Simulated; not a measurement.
# How long does r²SCAN take for CH4InSi?

CH4InSi has 7 atoms, and is taken here as neutral and with spin multiplicity 2. A run at the r²SCAN-D4/def2-SVP level (78 basis functions) finished in 5.4 s, on 1 thread of an Intel Xeon Platinum 8259CL (Cascade Lake). Every run below took under ten seconds.

Neighbour distances: In–Si 2.81 Å, Si–C 1.93 Å, C–H 1.09 Å. No bond of normal length joins CH3InSi and H, which come within 2.22 Å. Single points, run with an electronic-structure code. Settings: unrestricted. Each run used 1 thread of an Intel Xeon Platinum 8259CL (Cascade Lake).
- r²SCAN-D4 (def2-SVP, 78 functions; no search from other starts; core potential): 5.4 s; energy −519.95165 hartree
- HF (STO-3G, 45 functions): 5.4 s; energy −6008.03586 hartree

No cost ratio is given, since the runs differ in settings.

The r²SCAN-D4/def2-SVP run was launched with `dft run input.yaml --threads 1 --pin off --max-ram 2610MiB --events-out events.jsonl --progress --plain --runs-dir runs`.

Each time is the wall time of a single run on a shared host, where other jobs can slow it. The times of the program are those of a development build of December 2026. Unless noted, its times include a search for a lower state from other starts. The results hold for the settings shown, and need not be converged.
